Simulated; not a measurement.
# What r²SCAN and CCSD(T) cost for CH2AlGaN

CH2AlGaN has 6 atoms, and is taken here as neutral and with spin multiplicity 2. A run at the CCSD(T)/def2-SVP level (88 basis functions) finished in 14 s, on 2 threads of an Intel Xeon Platinum 8259CL (Cascade Lake). Every run below took under a minute.

Neighbour distances include: Ga–Al 2.88 Å, Ga–C 2.21 Å, Al–N 2.00 Å, Al–C 2.26 Å. Single points, computed with an electronic-structure code. Settings: unrestricted. Each one ran with 2 threads of an Intel Xeon Platinum 8259CL (Cascade Lake).

| Method | Basis | Energy (hartree) | Correlation energy (hartree) | Wall time | Notes |
| --- | --- | --- | --- | --- | --- |
| MP2 | def2-TZVPP (180 functions) | −2259.28263 | −0.60954 | 15 s | 16 frozen orbitals |
| CCSD(T) | def2-SVP (88 functions) | −2258.79594 | −0.57261 | 14 s | 16 frozen orbitals |

No cost ratio is given, since the runs differ in settings.

Another geometry was used too. Neighbour distances include: Ga–Al 3.02 Å, Ga–C 2.13 Å, Al–N 1.86 Å, Al–C 2.13 Å. Single point, run with an electronic-structure code. Settings: def2-SVP (88 functions); unrestricted; no search from other starts. r²SCAN-D4 took 2.8 s on 2 threads of an Intel Xeon Platinum 8259CL (Cascade Lake). Result: energy −2260.80903 hartree.

The CCSD(T)/def2-SVP run was launched with `dft run input.yaml --threads 2 --pin off --max-ram 4350MiB --events-out events.jsonl --progress --plain --runs-dir runs`.

Times are wall-clock times, each measured once on a host shared with other jobs, which makes it rough. The times of the program are those of a development build of December 2026. Unless noted, its times include a search for a lower state from other starts. Results belong to these settings; their convergence is not shown here.
